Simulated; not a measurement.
# The cost of calculations on HfBiO6

The system is a crystal of composition HfBiO6. A run at the r²SCAN level (8 atoms, 12×12×2 k mesh) finished in 30 s, on 1 thread of an Intel Xeon 6975P-C (Granite Rapids). Every run below took under a minute.

Cell: 8 atoms, space group P3m1, edges of 3.360, 3.360 and 15.690 Å, angles of 90°, 90° and 120°, 19.17 Å³ per atom. Single points with forces and stress, computed with an electronic-structure code. Settings: no spin polarisation. Hardware for each run: 1 thread of an Intel Xeon 6975P-C (Granite Rapids).

| Method | Basis | k mesh | Gap (eV) | Pressure (GPa) | Largest force (eV/Å) | Wall time |
| --- | --- | --- | --- | --- | --- | --- |
| PBE | PAW, 420 eV | 6×6×2 | none | 0.1 | 0.029 | 5.6 s |
| r²SCAN | PAW, 500 eV | 12×12×2 | none | −3.0 | 0.761 | 30 s |

No ratio is drawn from the two times, since the runs differ in settings.

The r²SCAN run was launched with `dft run input.yaml --threads 1 --pin off --max-ram 2560MiB --backend cpu --events-out ev --progress --plain --runs-dir out`.

Each time is the wall time of a single run on a shared host, where other jobs can slow it. The times of the program are those of a development build of December 2026. The results hold for the settings shown, and need not be converged.
